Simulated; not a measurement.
# What PBE and r²SCAN cost for Mg2VCr3S8

The system is a crystal of composition Mg2VCr3S8. A run at the r²SCAN level (14 atoms, 6×6×6 k mesh) took 5.3 min, on 1 thread of an AMD EPYC 9R45 (Zen 5).

Cell: 14 atoms, space group R-3m, edges of 7.231 Å, angles of 60.1°, 19.13 Å³ per atom. Single point with forces, stress, populations and field gradients, computed with an electronic-structure code. Settings: plane waves to 420 eV with PAW; a 6×6×6 k mesh; spin-polarised. PBE took 1.9 min on 1 thread of an AMD EPYC 9R45 (Zen 5). Result: no gap, pressure −0.3 GPa, largest force 0.045 eV/Å, net moment 11.00 μB.

Cell: 14 atoms, space group R-3m, edges of 7.231 Å, angles of 60.1°, 19.13 Å³ per atom. Single point with forces, stress, populations, fields on a grid and field gradients, run with an electronic-structure code. Settings: plane waves to 500 eV with PAW; a 6×6×6 k mesh; spin-polarised. r²SCAN took 5.3 min on 1 thread of an AMD EPYC 9R45 (Zen 5). Result: no gap, pressure −0.6 GPa, largest force 0.201 eV/Å, net moment 11.00 μB.

The r²SCAN run was launched with `dft run input.yaml --threads 1 --pin off --max-ram 3072MiB --backend cpu --events-out ev --progress --plain --runs-dir out`.

Each time is the wall time of a single run on a shared host, where other jobs can slow it. The times of the program are those of a development build of December 2026. With spin, its times can include a search for a lower state. Results belong to these settings; their convergence is not shown here.
